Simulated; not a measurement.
# How long does CCSD(T) take for Si2NH4F?

Si2NH4F has 8 atoms, and is taken here as neutral and with spin multiplicity 1. A run at the CCSD(T)/def2-SVP level (84 basis functions) needed 5.4 s, on 1 thread of an Arm Neoverse V1. Every run below took under a minute.

Neighbour distances: Si–F 1.63 Å, Si–N 1.59 to 1.69 Å, Si–H 1.49 Å. Single points, run with an electronic-structure code. Settings: def2-SVP (84 functions). Each one ran with 1 thread of an Arm Neoverse V1.

| Method | Energy (hartree) | Correlation energy (hartree) | Wall time | Notes |
| --- | --- | --- | --- | --- |
| BLYP | −735.69252 | – | 1.9 s |  |
| PBE | −735.25886 | – | 2.1 s |  |
| r²SCAN | −735.60156 | – | 4.5 s |  |
| HF | −733.82911 | – | 1.5 s |  |
| B3LYP | −735.76951 | – | 2.9 s |  |
| PBE0-D4 | −735.32379 | – | 2.7 s |  |
| ωB97M-V | −735.63570 | – | 13 s |  |
| B2PLYP | −735.34674 | – | 3.9 s | 12 frozen orbitals |
| MP2 | −734.36788 | −0.53877 | 1.3 s | 12 frozen orbitals |
| RPA@PBE | −734.66438 | −0.88214 | 4.2 s | 12 frozen orbitals |
| CCSD(T) | −734.41815 | −0.58904 | 5.4 s | 12 frozen orbitals |

With matching settings and hardware, r²SCAN took about 2.1 times as long as PBE, ωB97M-V about 5.9 times and MP2 about 0.62 times. A ratio under one can come from fewer iterations or a quieter host. No ratio to PBE is drawn for some of the others, because of different settings or possibly different loads on the hosts. MP2 gives 91 % of the correlation energy of CCSD(T).

The CCSD(T) run was launched with `dft run in.yaml --threads 1 --pin off --max-ram 3480MiB --events-out events.jsonl --progress --plain --runs-dir runs`.

Times are wall-clock times, each measured once on a host shared with other jobs, which makes it rough. The times of the program are those of a development build of December 2026. Unless noted, its times include a search for a lower state from other starts. The results hold for the settings shown, and need not be converged.
